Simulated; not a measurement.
# How long does HSE06 take for B31As32?

The system is a supercell of composition B31As32 with a charge of −3 per cell. A run at the HSE06 level (63 atoms, 1×1×1 shifted k mesh) finished in 15 s, on one NVIDIA GB200 GPU and 8 threads of an Arm Neoverse V2. Every run below took under a minute.

Cell: 63 atoms, edges of 9.536 Å, angles of 90°, 13.76 Å³ per atom. Single point with forces, populations and analysis of states, run with an electronic-structure code. Settings: plane waves to 420 eV with PAW; a 1×1×1 shifted k mesh; no spin polarisation; symmetry off. HSE06 took 15 s on one NVIDIA GB200 GPU and 8 threads of an Arm Neoverse V2. Result: largest force 0.241 eV/Å.

At one k point in this cell, the results of HSE06 may be off.

Starting cell: 63 atoms, edges of 9.536 Å, angles of 90°, 13.76 Å³ per atom. Its atoms' positions may differ from those above. Relaxation of the atoms, computed with an electronic-structure code. Further output: populations. Settings: plane waves to 420 eV with PAW; a 1×1×1 shifted k mesh; no spin polarisation; symmetry off. PBEsol took 5.4 s on one NVIDIA GB200 GPU and 8 threads of an Arm Neoverse V2. Result: gap 1.09 eV.

The HSE06 run was launched with `dft run in.yaml --threads 8 --pin off --max-ram 118750MiB --runs-dir r --events-out ev --progress --plain --backend cuda --devices 0, --max-vram 170GiB`.

Times are wall-clock times, each measured once on a host shared with other jobs, which makes it rough. Other jobs may have used the GPU too. The times of the program are those of a development build of December 2026. Gaps lie between the cell's highest filled and lowest empty level on the k mesh. The results hold for the settings shown, and need not be converged.
